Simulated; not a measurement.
# The cost of calculations on BSi2H2ClF2

BSi2H2ClF2 (SMILES FB[Si](F)=[SiH]Cl) has 8 atoms, and is taken here as neutral and with spin multiplicity 1. A run at the r²SCAN-D4/def2-SVP level (106 basis functions) finished in 1.1 s, on 2 threads of an Intel Xeon 6975P-C (Granite Rapids).

Neighbour distances include: Si–Cl 2.04 Å, Si–Si 2.22 Å, Si–F 1.65 Å, B–Si 1.93 Å. Single points, run with an electronic-structure code. Each one ran with 2 threads of an Intel Xeon 6975P-C (Granite Rapids).

| Method | Basis | Energy (hartree) | HOMO–LUMO gap (eV) | Wall time | Notes |
| --- | --- | --- | --- | --- | --- |
| r²SCAN-D4 | def2-SVP (106 functions) | −1264.31294 | 1.98 | 1.1 s | no search from other starts |
| HF | STO-3G (44 functions) | −1247.41644 | – | 0.16 s |  |

No ratio is drawn from the two times, since the runs differ in settings.

The r²SCAN-D4/def2-SVP run was launched with `dft run input.yaml --threads 2 --pin off --max-ram 4350MiB --events-out events.jsonl --progress --plain --runs-dir runs`.

Each time is the wall time of a single run on a host shared with other jobs, which makes it rough. The times of the program are those of a development build of December 2026. Unless noted, its times include a search for a lower state from other starts. The results hold for the settings shown, and need not be converged.
